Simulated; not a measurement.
How long does MP2 take for C2HCl2F2?

C2HCl2F2 (SMILES FC(F)(Cl)[CH]Cl) has 7 atoms, and is taken here as neutral and with spin multiplicity 2. A run at the MP2/def2-TZVPP level (222 basis functions) finished in 2.9 s, on 2 threads of an AMD EPYC 9R45 (Zen 5). Every run below took under a minute.

Neighbour distances: C–Cl 1.69 to 1.80 Å, C–F 1.33 Å, C–C 1.48 Å, C–H 1.09 Å. Single points, run with an electronic-structure code. Settings: unrestricted. Hardware for each run: 2 threads of an AMD EPYC 9R45 (Zen 5).

Method   Basis                       Energy (hartree)  Correlation energy (hartree)  Dipole (D)  Wall time  Notes
PBE0     def2-TZVPD (255 functions)  −1196.41029       –                             1.63        5.4 s      also forces
MP2      def2-TZVPP (222 functions)  −1195.45238       −1.16748                      –           2.9 s      14 frozen orbitals
CCSD(T)  def2-SVP (97 functions)     −1194.56669       −0.94020                      –           11 s       14 frozen orbitals

No ratio to PBE0/def2-TZVPD is drawn for MP2/def2-TZVPP or CCSD(T)/def2-SVP, since the runs differ in settings.

Another geometry was used too. Neighbour distances: C–Cl 1.67 to 1.87 Å, C–F 1.34 Å, C–C 1.45 Å, C–H 1.08 Å. Single point, run with an electronic-structure code. Settings: def2-SVP (97 functions); unrestricted; no search from other starts. r²SCAN-D4 took 1.1 s on 2 threads of an AMD EPYC 9R45 (Zen 5). Result: energy −1196.15697 hartree.

The MP2/def2-TZVPP run was launched with:
    dft run input.yaml --threads 2 --pin off --max-ram 4350MiB --events-out events.jsonl --progress --plain --runs-dir runs

Each time is the wall time of a single run on a host shared with other jobs, which makes it rough. The program was a development build of December 2026, and later builds may differ in speed. Unless noted, its times include a search for a lower state from other starts. The results hold for the settings shown, and need not be converged.
